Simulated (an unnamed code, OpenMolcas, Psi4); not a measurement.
# GaH2O2F: results and run times by method

GaH2O2F has 6 atoms, and is taken here with a charge of +1 and with spin multiplicity 2. A run at the CCSD(T)/6-31G* level (78 basis functions) took 2.4 min in Psi4, on 1 thread of an AMD EPYC 7R43 (Zen 3).

Neighbour distances: Ga–F 1.74 Å, Ga–O 1.76 to 1.77 Å, O–H 0.96 Å. Single points, run with Psi4 1.11. Settings: 6-31G* (78 functions); unrestricted.

| Method | Energy (hartree) | Correlation energy (hartree) | Wall time | Hardware | Notes |
| --- | --- | --- | --- | --- | --- |
| PBE | −2175.19144 | – | 68 s | 1 thread, AMD EPYC 7R43 (Zen 3) |  |
| r²SCAN | −2175.59743 | – | 2.8 min | 1 thread, AMD EPYC 7R43 (Zen 3) |  |
| HF | −2172.94710 | – | 8.1 s | 1 thread, Intel Xeon Platinum 8375C (Ice Lake) | also forces |
| B3LYP | −2175.76371 | – | 24 s | 1 thread, Intel Xeon Platinum 8375C (Ice Lake) |  |
| HSE06 | −2175.22933 | – | 64 s | 1 thread, Intel Xeon Platinum 8375C (Ice Lake) |  |
| ωB97M-V | −2175.53522 | – | 1.7 min | 1 thread, Intel Xeon 6975P-C (Granite Rapids) |  |
| DSD-PBEP86 | −2174.47200 | – | 16 s | 1 thread, Intel Xeon 6975P-C (Granite Rapids) | 12 frozen orbitals; density fitting for correlation |
| MP2 | −2173.70433 | −0.75722 | 8.4 s | 1 thread, Intel Xeon Platinum 8375C (Ice Lake) | 12 frozen orbitals |
| MP3 | −2173.67463 | −0.72753 | 8.1 s | 1 thread, Intel Xeon 6975P-C (Granite Rapids) | 12 frozen orbitals |
| CCSD | −2173.70534 | −0.75824 | 1.7 min | 1 thread, Intel Xeon Platinum 8375C (Ice Lake) | 12 frozen orbitals |
| CCSD(T) | −2173.72408 | −0.77698 | 2.4 min | 1 thread, AMD EPYC 7R43 (Zen 3) | 12 frozen orbitals |

With matching settings and hardware, CCSD took about 12 times as long as MP2. No ratio to MP2 is drawn for MP3 or CCSD(T), since the runs differ in hardware. MP2 gives 97 % of the correlation energy of CCSD(T).

The geometry is the same as above. Single points, run with OpenMolcas 26.06. Settings: 6-31G* (78 functions). Hardware for each run: 1 thread of an Arm Neoverse V1.

| Method | Energy (hartree) | Notes |
| --- | --- | --- |
| PBE | −2175.19144 | unrestricted |
| r²SCAN | −2175.59736 | unrestricted |
| HF | −2172.97888 | unrestricted |
| B3LYP | −2175.76371 | unrestricted |
| CCSD(T) | −2173.72149 | 12 frozen orbitals; restricted open-shell |

Another geometry was used too. Neighbour distances: Ga–F 1.70 Å, Ga–O 1.71 to 2.04 Å, O–H 0.97 to 0.99 Å. Single points, run with the unnamed code. Settings: def2-SVP (84 functions); unrestricted. Hardware for each run: 1 thread of an Arm Neoverse V2.

| Method | Energy (hartree) | Correlation energy (hartree) | Notes |
| --- | --- | --- | --- |
| PBE | −2175.04829 | – |  |
| r²SCAN | −2175.46940 | – |  |
| HF | −2172.87257 | – |  |
| B3LYP | −2175.63422 | – |  |
| MP2 | −2173.59656 | −0.72399 | 12 frozen orbitals |

No ratio to PBE is drawn for r²SCAN, B3LYP or MP2, because of searches for a lower state.

The CCSD(T)/6-31G* (Psi4) run was launched with `python run.py`.

Each time is the wall time of a single run on a shared host, where other jobs can slow it. The unnamed code was a development build of December 2026. Results belong to these settings; their convergence is not shown here.
